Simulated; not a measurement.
# Timings for CH5BSSn: BLYP, CCSD(T) and more

CH5BSSn has 9 atoms, and is taken here as neutral and with spin multiplicity 1. A run at the CCSD(T)/def2-TZVPP level (224 basis functions) took 2.1 min, on 4 threads of an Arm Neoverse V1. Every run below took under five minutes.

Neighbour distances include: Sn–S 2.74 Å, Sn–C 2.36 Å, B–Sn 2.57 Å, B–S 1.88 Å. Single points, run with an electronic-structure code. Settings: core potential. Each one ran with 4 threads of an Arm Neoverse V1.

| Method | Basis | Energy (hartree) | Correlation energy (hartree) | HOMO–LUMO gap (eV) | Dipole (D) | Wall time | Notes |
| --- | --- | --- | --- | --- | --- | --- | --- |
| BLYP-D4 | def2-TZVPP (224 functions) | −678.43947 | – | 3.41 | – | 2.2 s |  |
| revPBE-D4 | def2-TZVPP (224 functions) | −678.49673 | – | 3.49 | – | 2.2 s |  |
| B97M-V | def2-TZVPP (224 functions) | −678.42694 | – | 3.67 | – | 10 s |  |
| r²SCAN-D4 | def2-TZVPP (224 functions) | −678.52811 | – | 3.82 | 1.59 | 5.5 s | also forces |
| BHLYP-D4 | def2-TZVPP (224 functions) | −678.40982 | – | 6.60 | – | 3.2 s |  |
| HSE06-D4 | def2-TZVPP (224 functions) | −678.28853 | – | 4.33 | – | 3.4 s |  |
| PBE0-D4 | def2-TZVPP (224 functions) | −678.30236 | – | 5.07 | – | 3.2 s |  |
| PBE-QIDH | def2-TZVPP (224 functions) | −678.00020 | – | – | – | 6.5 s | 11 frozen orbitals |
| MP2 | def2-QZVPP (416 functions) | −677.43550 | −1.03145 | – | – | 19 s | 11 frozen orbitals |
| RPA@PBE | def2-TZVPP (224 functions) | −677.58395 | −1.24810 | – | – | 6.0 s | 11 frozen orbitals |
| CCSD(T) | def2-TZVPP (224 functions) | −677.23772 | −0.84928 | – | – | 2.1 min | 11 frozen orbitals |

With matching settings and hardware, PBE-QIDH/def2-TZVPP took about 3.0 times as long as BLYP-D4/def2-TZVPP, RPA@PBE/def2-TZVPP about 2.8 times and CCSD(T)/def2-TZVPP about 57 times. No ratio to BLYP-D4/def2-TZVPP is drawn for r²SCAN-D4/def2-TZVPP or MP2/def2-QZVPP, since the runs differ in settings.

The CCSD(T)/def2-TZVPP run was launched with `dft run in.yaml --threads 4 --pin off --events-out ev --progress --plain --max-ram 10444MiB`.

Each time is the wall time of a single run on a shared host, where other jobs can slow it. The times of the program are those of a development build of December 2026. Unless noted, its times include a search for a lower state from other starts. Results belong to these settings; their convergence is not shown here.
